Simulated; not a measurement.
# What PBE and RPA@PBE cost for NiCu2

NiCu2 has 3 atoms, and is taken here as neutral and with spin multiplicity 5, which need not be its ground state. A run at the RPA@PBE/def2-TZVP level (135 basis functions) took 6.0 s, on 4 threads of an Arm Neoverse V1, building on an earlier run.

Neighbour distances: Cu–Cu 2.41 Å, Ni–Cu 2.37 Å. Single points, run with an electronic-structure code. Settings: unrestricted; no search from other starts. Each run used 4 threads of an Arm Neoverse V1.

| Method | Basis | Energy (hartree) | Correlation energy (hartree) | Wall time | Notes |
| --- | --- | --- | --- | --- | --- |
| PBE-D4 | def2-TZVP (135 functions) | −4788.62061 | – | 7.5 s | started from an earlier run |
| B97M-V | def2-TZVP (135 functions) | −4788.33290 | – | 38 s | started from an earlier run |
| r²SCAN-D4 | def2-TZVP (135 functions) | −4789.29712 | – | 20 s | started from an earlier run |
| HF | STO-3G (54 functions) | −4731.21926 | – | 2.9 s |  |
| B3LYP-D4 | def2-TZVP (135 functions) | −4789.46859 | – | 9.0 s | started from an earlier run |
| PBE0-D4 | def2-TZVP (135 functions) | −4788.58907 | – | 9.5 s | started from an earlier run |
| ωB97M-V | def2-TZVP (135 functions) | −4789.03118 | – | 65 s | started from an earlier run |
| RPA@PBE | def2-TZVP (135 functions) | −4786.34471 | −1.92388 | 6.0 s | 23 frozen orbitals; started from an earlier run |

No ratio to PBE-D4/def2-TZVP is drawn for the higher levels, because of a start from an earlier run. ⟨S²⟩ of the unrestricted determinant reaches 8.69, against 6.00 for a pure spin state.

The RPA@PBE/def2-TZVP run was launched with `dft run in.yaml --threads 4 --pin off --events-out ev --progress --plain --max-ram 3916MiB`.

Each time is the wall time of a single run on a host shared with other jobs, which makes it rough. The times of the program are those of a development build of December 2026. The results hold for the settings shown, and need not be converged.
